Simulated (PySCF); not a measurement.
# The cost of calculations on GaHOClF

The system is GaHOClF in a periodic box. A run at the G₀W₀@PBE0 level (5 atoms, 1×1×1 k mesh) finished in 83 s in PySCF, on 2 threads of an Arm Neoverse V2, building on an earlier run.

Cell: 5 atoms, edges of 11.000, 13.000 and 13.000 Å, angles of 90°. Single points, run with PySCF 2.14.0. Settings: Gaussian basis pob-tzvp-rev2 (all-electron); a 1×1×1 k mesh; no spin polarisation; integrals read from an earlier run. Hardware for each run: 2 threads of an Arm Neoverse V2.
- RPA@PBE (16 frozen bands; time includes a second solve with a finite-size correction): 58 s; correlation energy −5.885 eV/atom
- G₀W₀@PBE0 (16 frozen bands): 83 s; gap 13.21 eV

No cost ratio is given, because of a start from an earlier run. The 13.21 eV of G₀W₀@PBE0 is a quasiparticle gap; its starting point has 8.49 eV.

The G₀W₀@PBE0 run was launched with `OMP_NUM_THREADS=2 python -u run.py > log`.

Times are wall-clock times, each measured once on a shared host, where other jobs can slow it. Gaps lie between the cell's highest filled and lowest empty level on the k mesh. The results hold for the settings shown, and need not be converged.
